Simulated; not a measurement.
# How long does HSE06 take for SrTa7O19?

The system is a supercell of composition SrTa7O19 with a charge of +1 per cell. A run at the HSE06 level (27 atoms, 1×1×1 shifted k mesh) took 7.2 s, on one NVIDIA H100 GPU and 2 threads of an AMD EPYC 7R13 (Zen 3), building on an earlier run.

Cell: 27 atoms, edges of 12.505, 6.727 and 13.272 Å, angles of 68.6°, 30.1° and 81.3°, 18.07 Å³ per atom. Single points with forces, run with an electronic-structure code. Settings: a 1×1×1 shifted k mesh; no spin polarisation. Each one ran with one NVIDIA H100 GPU and 2 threads of an AMD EPYC 7R13 (Zen 3).

| Method | Basis | Gap (eV) | Largest force (eV/Å) | Wall time | Notes |
| --- | --- | --- | --- | --- | --- |
| PBEsol | PAW (an earlier set), 550 eV | 3.28 | 0.018 | 1.9 s |  |
| r²SCAN | PAW (an earlier set), 500 eV | 3.79 | 0.383 | 2.1 s |  |
| HSE06 | PAW (an earlier set), 420 eV | 4.93 | 0.695 | 7.2 s | started from an earlier run; also populations and analysis of states |

No ratio to PBEsol is drawn for r²SCAN or HSE06, since the runs differ in settings.

Times are wall-clock times, each measured once on a host shared with other jobs, which makes it rough. Other jobs may have used the GPU too. The times of the program are those of a development build of December 2026. Gaps lie between the cell's highest filled and lowest empty level on the k mesh. The 1×1×1 mesh is coarse, and a denser one would cost more. The results hold for the settings shown, and need not be converged.
